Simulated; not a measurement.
AlH4SO2F at 12 levels of theory: results, times and hardware

AlH4SO2F has 9 atoms, and is taken here as neutral and with spin multiplicity 1. A run at the CCSD(T)/def2-TZVPP level (233 basis functions) finished in 2.5 min, on 4 threads of an Arm Neoverse V1. Every run below took under five minutes.

Neighbour distances include: Al–S 2.50 Å, Al–F 1.66 Å, Al–O 1.70 Å, S–H 1.34 Å. Single points, computed with an electronic-structure code. Hardware for each run: 4 threads of an Arm Neoverse V1.

Method     Basis                       Energy (hartree)  Correlation energy (hartree)  HOMO–LUMO gap (eV)  Wall time  Notes
LDA        def2-TZVPP (233 functions)  −889.51946        –                             –                   2.4 s
PBE-D4     def2-TZVPP (233 functions)  −893.10953        –                             –                   2.6 s
B97M-V     def2-TZVPP (233 functions)  −893.42694        –                             –                   10 s
r²SCAN-D4  def2-TZVPP (233 functions)  −893.50907        –                             –                   5.5 s
HF         STO-3G (37 functions)       −880.33506        –                             –                   0.15 s
B3LYP-D4   def2-TZVPP (233 functions)  −893.72771        –                             –                   4.3 s
PBE0-D4    def2-TZVPP (233 functions)  −893.16440        –                             7.99                4.4 s
ωB97M-V    def2-TZVPP (233 functions)  −893.56511        –                             –                   11 s
B2PLYP     def2-TZVPP (233 functions)  −893.28647        –                             –                   7.5 s      13 frozen orbitals
MP2        def2-QZVPP (431 functions)  −892.42685        −1.09584                      –                   32 s       13 frozen orbitals
RPA@PBE    def2-TZVPP (233 functions)  −892.80571        −1.56947                      –                   8.0 s      13 frozen orbitals
CCSD(T)    def2-TZVPP (233 functions)  −892.36876        −1.06945                      –                   2.5 min    13 frozen orbitals

On like hardware and at like settings, ωB97M-V/def2-TZVPP took about 1.1 times as long as B97M-V/def2-TZVPP, and CCSD(T)/def2-TZVPP about 15 times. No ratio to B97M-V/def2-TZVPP is drawn for the other higher levels, because of different settings or possibly different loads on the hosts.

The CCSD(T)/def2-TZVPP run was launched with:
    dft run in.yaml --threads 4 --pin off --events-out ev --progress --plain --max-ram 9574MiB

Times are wall-clock times, each measured once on a host shared with other jobs, which makes it rough. The times of the program are those of a development build of December 2026. Unless noted, its times include a search for a lower state from other starts. The results hold for the settings shown, and need not be converged.
